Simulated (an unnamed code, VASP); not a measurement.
How long does r²SCAN take for Nb2CuCS2?

The system is a crystal of composition Nb2CuCS2. A run at the r²SCAN level (6 atoms, 8×8×3 k mesh) needed 5.3 min in VASP, with 1 MPI rank on an Intel Xeon.

Cell: 6 atoms, space group P3m1, edges of 3.371, 3.371 and 9.074 Å, angles of 90°, 90° and 120°, 14.88 Å³ per atom. Single points with forces and stress, computed with the unnamed code. Settings: plane waves to 420 eV with PAW; no spin polarisation.

Method  k mesh  Gap (eV)  Pressure (GPa)  Largest force (eV/Å)  Notes
LDA     9×9×4   none      −10.3           0.166                 also Bader charges and fields on a grid
PBE     9×9×3   none      −1.1            0.157

The cell is the same as above. Single point with forces and stress, run with VASP 6.6.1. Settings: plane waves to 520 eV with PAW (C, Cu, Nb_sv, S); an 8×8×3 k mesh; no spin polarisation. r²SCAN took 5.3 min with 1 MPI rank on an Intel Xeon. Result: no gap, pressure −2.4 GPa, largest force 0.147 eV/Å.

The time of r²SCAN includes a first step with PBE, which took 82 s.

Each step of the r²SCAN run was launched with:
    mpirun -np 1 vasp_std > vasp.out

Times are wall-clock times, each measured once on a host shared with other jobs, which makes it rough. The results hold for the settings shown, and need not be converged.
